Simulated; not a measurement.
# C4H4ClNS2: results and run times by method

C4H4ClNS2 (SMILES Cc1nsc(S)c1Cl) has 12 atoms, and is taken here as neutral and with spin multiplicity 1. A run at the CCSD(T)/def2-SVP level (144 basis functions) needed 26 s, on 4 threads of an Arm Neoverse V2.

Neighbour distances include: C–Cl 1.73 Å, N–S 1.67 Å, C–S 1.73 to 1.74 Å, C–N 1.32 Å. Single points, run with an electronic-structure code. Each one ran with 4 threads of an Arm Neoverse V2.
- MP2 (def2-TZVPP, 337 functions; 20 frozen orbitals): 11 s; energy −1464.28058 hartree, correlation energy −1.38631 hartree
- CCSD(T) (def2-SVP, 144 functions; 20 frozen orbitals): 26 s; energy −1463.41072 hartree, correlation energy −1.19481 hartree

No ratio is drawn from the two times, since the runs differ in settings.

Another geometry was used too. Neighbour distances include: C–Cl 1.72 Å, N–S 1.63 Å, C–S 1.73 to 1.74 Å, C–N 1.31 Å. Single point, computed with an electronic-structure code. Settings: def2-SVP (144 functions); no search from other starts. r²SCAN-D4 took 2.1 s on 4 threads of an Arm Neoverse V2. Result: energy −1465.41259 hartree.

The CCSD(T)/def2-SVP run was launched with `dft run input.yaml --threads 4 --pin off --max-ram 7830MiB --events-out events.jsonl --progress --plain --runs-dir runs`.

Times are wall-clock times, each measured once on a host shared with other jobs, which makes it rough. The times of the program are those of a development build of December 2026. Unless noted, its times include a search for a lower state from other starts. Results belong to these settings; their convergence is not shown here.
